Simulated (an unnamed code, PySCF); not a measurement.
# Timings for C2H3AlF2: HF, MP2 and more

C2H3AlF2 (SMILES FC=[C](F)[AlH2]) has 8 atoms, and is taken here as neutral and with spin multiplicity 3, which need not be its ground state.

Neighbour distances include: Al–C 1.95 Å, C–F 1.33 to 1.35 Å, C–C 1.33 Å, Al–H 1.58 Å. Single points, computed with the unnamed code. Settings: unrestricted. Hardware for each run: 1 thread of an Arm Neoverse V1.

| Method | Basis | Energy (hartree) | Wall time |
| --- | --- | --- | --- |
| HF | 3-21G (55 functions) | −515.26227 | 1.5 s |
| B3LYP | 6-31G* (85 functions) | −519.93501 | 15 s |

No cost ratio is given, since the runs differ in settings.

The geometry is the same as above. Single point, computed with PySCF 2.14.0. Settings: ccECP-cc-pVTZ (187 functions); unrestricted; core potential. MP2 result: energy −63.40244 hartree, correlation energy −0.84758 hartree.

The MP2/ccECP-cc-pVTZ run was launched with `OMP_NUM_THREADS=1 python run.py`.

Each time is the wall time of a single run on a host shared with other jobs, which makes it rough. The times of the unnamed code are those of a development build of December 2026. Unless noted, its times include a search for a lower state from other starts. The results hold for the settings shown, and need not be converged.
